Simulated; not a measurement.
Timings for CH3FSSiZn: BLYP, CCSD(T) and more

CH3FSSiZn has 8 atoms, and is taken here as neutral and with spin multiplicity 1. A run at the CCSD(T)/def2-TZVPP level (252 basis functions) finished in 61 s, on 4 threads of an AMD EPYC 9R45 (Zen 5).

Neighbour distances include: Zn–S 2.72 Å, Zn–Si 2.37 Å, Zn–C 2.03 Å, Si–S 2.19 Å. Single points, computed with an electronic-structure code. Hardware for each run: 4 threads of an AMD EPYC 9R45 (Zen 5).

Method      Basis                       Energy (hartree)  Correlation energy (hartree)  HOMO–LUMO gap (eV)  Dipole (D)  Wall time  Notes
BLYP-D4     def2-TZVPP (252 functions)  −2606.96313       –                             2.68                –           1.0 s
revPBE-D4   def2-TZVPP (252 functions)  −2606.61782       –                             2.75                –           0.95 s
B97M-V      def2-TZVPP (252 functions)  −2606.32047       –                             2.97                –           3.1 s
r²SCAN-D4   def2-TZVPP (252 functions)  −2606.75922       –                             3.08                2.74        2.0 s      also forces
HSE06-D4    def2-TZVPP (252 functions)  −2606.22135       –                             3.75                –           1.7 s
PBE0-D4     def2-TZVPP (252 functions)  −2606.24302       –                             4.50                –           1.5 s
r²SCAN0-D4  def2-TZVPP (252 functions)  −2606.68974       –                             4.74                –           2.2 s
B2PLYP      def2-TZVPP (252 functions)  −2606.26654       –                             –                   –           2.5 s      21 frozen orbitals
MP2         def2-QZVPP (444 functions)  −2604.72940       −1.31350                      –                   –           9.5 s      21 frozen orbitals
RPA@PBE     def2-TZVPP (252 functions)  −2605.04763       −1.79683                      –                   –           2.4 s      21 frozen orbitals
CCSD(T)     def2-TZVPP (252 functions)  −2604.60070       −1.25189                      –                   –           61 s       21 frozen orbitals

On like hardware and at like settings, B2PLYP/def2-TZVPP took about 2.5 times as long as BLYP-D4/def2-TZVPP, RPA@PBE/def2-TZVPP about 2.4 times and CCSD(T)/def2-TZVPP about 61 times. No ratio to BLYP-D4/def2-TZVPP is drawn for r²SCAN-D4/def2-TZVPP or MP2/def2-QZVPP, since the runs differ in settings.

The CCSD(T)/def2-TZVPP run was launched with:
    dft run in.yaml --threads 4 --pin off --events-out ev --progress --plain --max-ram 10444MiB

Each time is the wall time of a single run on a host shared with other jobs, which makes it rough. The program was a development build of December 2026, and later builds may differ in speed. Unless noted, its times include a search for a lower state from other starts. Results belong to these settings; their convergence is not shown here.
